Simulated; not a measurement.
# How long does r²SCAN take for CsGaCl3?

The system is a crystal of composition CsGaCl3. A run at the r²SCAN level (10 atoms, 4×4×6 k mesh) needed 4.5 min, on 1 thread of an AMD EPYC 9R45 (Zen 5).

Cell: 10 atoms, space group P4mm, edges of 7.498, 7.498 and 5.809 Å, angles of 90°, 32.66 Å³ per atom. Single points with forces, stress, bands on a path, DOS, Bader charges, populations and fields on a grid, computed with an electronic-structure code. Settings: a 4×4×6 k mesh; no spin polarisation. Each one ran with 1 thread of an AMD EPYC 9R45 (Zen 5).
- PBE (plane waves to 420 eV with PAW): 3.1 min; gap 1.16 eV, pressure 0.0 GPa, largest force 0.003 eV/Å
- r²SCAN (plane waves to 500 eV with PAW): 4.5 min; gap 1.45 eV, pressure −1.1 GPa, largest force 0.198 eV/Å

No cost ratio is given, since the runs differ in settings.

The r²SCAN run was launched with `dft run input.yaml --threads 1 --pin off --max-ram 2560MiB --backend cpu --events-out ev --progress --plain --runs-dir out`.

Each time is the wall time of a single run on a host shared with other jobs, which makes it rough. The times of the program are those of a development build of December 2026. Gaps are read on the k mesh, which can miss the band edges. Results belong to these settings; their convergence is not shown here.
